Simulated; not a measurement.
# Timings for Zn8Ga16HO31: PBEsol and HSE06

The system is a supercell of composition Zn8Ga16HO31 with a charge of −1 per cell. A run at the HSE06 level (56 atoms, 1×1×1 shifted k mesh) finished in 11 s, on one NVIDIA GB200 GPU and 8 threads of an Arm Neoverse V2. Every run below took under a minute.

Cell: 56 atoms, edges of 8.340 Å, angles of 90°, 10.36 Å³ per atom. Single point with forces, populations and analysis of states, run with an electronic-structure code. Settings: plane waves to 420 eV with PAW; a 1×1×1 shifted k mesh; no spin polarisation; symmetry off. HSE06 took 11 s on one NVIDIA GB200 GPU and 8 threads of an Arm Neoverse V2. Result: gap 1.32 eV, largest force 0.280 eV/Å.

At one k point in this cell, the results of HSE06 may be off.

Starting cell: 56 atoms, edges of 8.340 Å, angles of 90°, 10.36 Å³ per atom. Its atoms' positions may differ from those above. Relaxation of the atoms, computed with an electronic-structure code. Further output: populations. Settings: plane waves to 420 eV with PAW; a 1×1×1 shifted k mesh; no spin polarisation; symmetry off. PBEsol took 4.5 s on one NVIDIA GB200 GPU and 8 threads of an Arm Neoverse V2. Result: gap 0.97 eV.

The HSE06 run was launched with `dft run in.yaml --threads 8 --pin off --max-ram 118750MiB --runs-dir r --events-out ev --progress --plain --backend cuda --devices 0, --max-vram 170GiB`.

Times are wall-clock times, each measured once on a host shared with other jobs, which makes it rough. Other jobs may have used the GPU too. The times of the program are those of a development build of December 2026. Gaps lie between the cell's highest filled and lowest empty level on the k mesh. The 1×1×1 mesh is coarse, and a denser one would cost more. Results belong to these settings; their convergence is not shown here.
